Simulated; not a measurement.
# The cost of calculations on Hf30NbO64

The system is a supercell of composition Hf30NbO64 with a charge of −2 per cell. A run at the r²SCAN level (95 atoms, 1×1×1 k mesh) took 7.7 s, on one NVIDIA H100 GPU and 4 threads of an AMD EPYC 7R13 (Zen 3).

Cell: 95 atoms, edges of 10.323, 10.425 and 10.705 Å, angles of 90°, 99.7° and 90°, 11.96 Å³ per atom. Single points with forces, run with an electronic-structure code. Settings: a 1×1×1 k mesh; spin-polarised; total moment held. Each run used one NVIDIA H100 GPU and 4 threads of an AMD EPYC 7R13 (Zen 3).

| Method | Basis | Gap (eV) | Largest force (eV/Å) | Net moment (μB) | Wall time | Notes |
| --- | --- | --- | --- | --- | --- | --- |
| PBE | PAW (an earlier set), 420 eV | 0.21 | 0.023 | 1.00 | 5.2 s | started from an earlier run |
| r²SCAN | PAW (an earlier set), 500 eV | 0.64 | 0.793 | 1.00 | 7.7 s |  |

No cost ratio is given, since the runs differ in settings.

Times are wall-clock times, each measured once on a shared host, where other jobs can slow it. Other jobs may have used the GPU too. The times of the program are those of a development build of December 2026. With spin, its times can include a search for a lower state. Gaps lie between the cell's highest filled and lowest empty level on the k mesh. The results hold for the settings shown, and need not be converged.
